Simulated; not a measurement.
What HF and PBE0 cost for NaAlCl

NaAlCl has 3 atoms, and is taken here as neutral and with spin multiplicity 2. A run at the PBE0-D4/def2-SVPD level (69 basis functions) took 4.4 s, on 1 thread of an Arm Neoverse V2. Every run below took under ten seconds.

Neighbour distances: Na–Cl 2.47 Å, Na–Al 2.85 Å. Single point with forces, run with an electronic-structure code. Settings: def2-SVPD (69 functions); unrestricted. PBE0-D4 took 4.4 s on 1 thread of an Arm Neoverse V2. Result: energy −864.29019 hartree, dipole 11.32 D.

Another geometry was used too. Neighbour distances: Na–Cl 2.28 Å, Na–Al 3.38 Å. Single point with forces, run with an electronic-structure code. Settings: def2-SVPD (69 functions); unrestricted. HF took 4.2 s on 1 thread of an Arm Neoverse N1. Result: energy −863.03736 hartree, dipole 10.98 D.

The PBE0-D4 run was launched with:
    dft run input.yaml --threads 1 --pin off --max-ram 2560MiB --backend cpu --events-out ev --progress --plain --runs-dir out

Times are wall-clock times, each measured once on a host shared with other jobs, which makes it rough. The program was a development build of December 2026, and later builds may differ in speed. Unless noted, its times include a search for a lower state from other starts. Results belong to these settings; their convergence is not shown here.
